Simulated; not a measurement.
# Timings for C2HGeSi: HF and r²SCAN

C2HGeSi (SMILES [C]#C[Si]#[GeH]) has 5 atoms, and is taken here as neutral and with spin multiplicity 2. A run at the r²SCAN-D4/def2-SVP level (83 basis functions) took 2.4 s, on 1 thread of an Intel Xeon 6975P-C (Granite Rapids). Every run below took under ten seconds.

Neighbour distances: Ge–Si 2.32 Å, Si–C 1.79 Å, C–C 1.25 Å, Ge–H 1.64 Å. Single points, computed with an electronic-structure code. Settings: unrestricted. Hardware for each run: 1 thread of an Intel Xeon 6975P-C (Granite Rapids).

| Method | Basis | Energy (hartree) | Wall time | Notes |
| --- | --- | --- | --- | --- |
| r²SCAN-D4 | def2-SVP (83 functions) | −2442.60191 | 2.4 s | no search from other starts |
| HF | STO-3G (38 functions) | −2412.44064 | 3.3 s |  |

No ratio is drawn from the two times, since the runs differ in settings. ⟨S²⟩ of the unrestricted determinant reaches 2.23, against 0.75 for a pure spin state.

The r²SCAN-D4/def2-SVP run was launched with `dft run input.yaml --threads 1 --pin off --max-ram 2610MiB --events-out events.jsonl --progress --plain --runs-dir runs`.

Each time is the wall time of a single run on a shared host, where other jobs can slow it. The program was a development build of December 2026, and later builds may differ in speed. Unless noted, its times include a search for a lower state from other starts. The results hold for the settings shown, and need not be converged.
